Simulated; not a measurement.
# Timings for C6H9BO: HF and r²SCAN

C6H9BO (SMILES C=CC#CBOCC) has 17 atoms, and is taken here as neutral and with spin multiplicity 1. A run at the r²SCAN-D4/def2-SVP level (157 basis functions) took 1.9 s, on 4 threads of an Arm Neoverse V1.

Neighbour distances include: C–O 1.41 Å, B–O 1.33 Å, C–C 1.21 to 1.53 Å, B–C 1.52 Å. Single points, run with an electronic-structure code. Hardware for each run: 4 threads of an Arm Neoverse V1.

| Method | Basis | Energy (hartree) | Wall time | Notes |
| --- | --- | --- | --- | --- |
| r²SCAN-D4 | def2-SVP (157 functions) | −333.64415 | 1.9 s | no search from other starts |
| HF | STO-3G (49 functions) | −327.84451 | 0.20 s |  |

No ratio is drawn from the two times, since the runs differ in settings.

The r²SCAN-D4/def2-SVP run was launched with `dft run input.yaml --threads 4 --pin off --max-ram 7830MiB --events-out events.jsonl --progress --plain --runs-dir runs`.

Each time is the wall time of a single run on a shared host, where other jobs can slow it. The program was a development build of December 2026, and later builds may differ in speed. Unless noted, its times include a search for a lower state from other starts. Results belong to these settings; their convergence is not shown here.
